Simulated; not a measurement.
C3H11FGaN at 3 levels of theory: results, times and hardware

C3H11FGaN (SMILES C[N+](C)(C)[GaH2-][F]) has 17 atoms, and is taken here as neutral and with spin multiplicity 1. A run at the CCSD(T)/def2-SVP level (157 basis functions) took 48 s, on 4 threads of an Arm Neoverse V2.

Neighbour distances include: Ga–F 1.80 Å, Ga–N 2.12 Å, C–N 1.47 Å, Ga–H 1.57 Å. Single points, run with an electronic-structure code. Each one ran with 4 threads of an Arm Neoverse V2.

Method   Basis                       Energy (hartree)  Correlation energy (hartree)  Wall time  Notes
MP2      def2-TZVPP (357 functions)  −2198.55610       −1.25560                      9.9 s      14 frozen orbitals
CCSD(T)  def2-SVP (157 functions)    −2197.85180       −1.11562                      48 s       14 frozen orbitals

No ratio is drawn from the two times, since the runs differ in settings.

Another geometry was used too. Neighbour distances include: Ga–F 1.75 Å, Ga–N 2.14 Å, C–N 1.46 Å, Ga–H 1.54 Å. Single point, computed with an electronic-structure code. Settings: def2-SVP (157 functions); no search from other starts. r²SCAN-D4 took 1.8 s on 4 threads of an Arm Neoverse V2. Result: energy −2199.82359 hartree.

The CCSD(T)/def2-SVP run was launched with:
    dft run input.yaml --threads 4 --pin off --max-ram 7830MiB --events-out events.jsonl --progress --plain --runs-dir runs

Times are wall-clock times, each measured once on a host shared with other jobs, which makes it rough. The times of the program are those of a development build of December 2026. Unless noted, its times include a search for a lower state from other starts. The results hold for the settings shown, and need not be converged.
